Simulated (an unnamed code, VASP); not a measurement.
# What PBE and r²SCAN cost for MoAl2As4

The system is a crystal of composition MoAl2As4. A relaxation of cell and atoms at the r²SCAN+rVV10 level (7 atoms, 4×4×8 k mesh) finished in 53 min in VASP, with 1 MPI rank on an AMD EPYC (Zen 5).

Starting cell: 7 atoms, space group P4/mmm, edges of 6.180, 6.180 and 3.401 Å, angles of 90°, 18.56 Å³ per atom. Relaxation of cell and atoms, computed with VASP 6.6.1. Settings: plane waves to 550 eV with PAW (Al, As, Mo_sv); a 4×4×8 k mesh; no spin polarisation. r²SCAN+rVV10 took 53 min with 1 MPI rank on an AMD EPYC (Zen 5). Result: relaxed volume 19.00 Å³/atom, no gap.

The time of r²SCAN+rVV10 includes a first relaxation with PBE, which took 6.1 min.

Starting cell: 7 atoms, space group P4/mmm, edges of 6.974, 6.974 and 4.981 Å, angles of 90°, 34.62 Å³ per atom. Relaxation of cell and atoms, run with the unnamed code. Further output: populations. Settings: plane waves to 420 eV with PAW; a 6×6×8 k mesh; spin-polarised; PBE. Result: relaxed volume 36.53 Å³/atom, no gap, net moment 4.90 μB.

Each step of the r²SCAN+rVV10 run was launched with `mpirun -np 1 vasp_std > vasp.out`.

Each time is the wall time of a single run on a shared host, where other jobs can slow it. Results belong to these settings; their convergence is not shown here.
